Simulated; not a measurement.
# Timings for CH6N2SSi2: r²SCAN, CCSD(T) and more

CH6N2SSi2 (SMILES N#C[SiH2]N[SiH2]S) has 12 atoms, and is taken here as neutral and with spin multiplicity 1. A run at the CCSD(T)/def2-SVP level (126 basis functions) took 42 s, on 2 threads of an AMD EPYC (Zen 3). Every run below took under a minute.

Neighbour distances include: Si–S 2.15 Å, Si–N 1.73 to 1.75 Å, Si–C 1.88 Å, C–N 1.16 Å. Single points, computed with an electronic-structure code. Each run used 2 threads of an AMD EPYC (Zen 3).
- MP2 (def2-TZVPP, 303 functions; 18 frozen orbitals): 33 s; energy −1126.81384 hartree, correlation energy −0.96587 hartree
- CCSD(T) (def2-SVP, 126 functions; 18 frozen orbitals): 42 s; energy −1126.17588 hartree, correlation energy −0.85554 hartree

No ratio is drawn from the two times, since the runs differ in settings.

Another geometry was used too. Neighbour distances include: Si–S 2.15 Å, Si–N 1.73 Å, Si–C 1.87 Å, C–N 1.15 Å. Single point, computed with an electronic-structure code. Settings: def2-SVP (126 functions); no search from other starts. r²SCAN-D4 took 6.3 s on 2 threads of an AMD EPYC (Zen 3). Result: energy −1127.87234 hartree, HOMO–LUMO gap 5.13 eV.

The CCSD(T)/def2-SVP run was launched with `dft run input.yaml --threads 2 --pin off --max-ram 5220MiB --events-out events.jsonl --progress --plain --runs-dir runs`.

Each time is the wall time of a single run on a host shared with other jobs, which makes it rough. The program was a development build of December 2026, and later builds may differ in speed. Unless noted, its times include a search for a lower state from other starts. The results hold for the settings shown, and need not be converged.
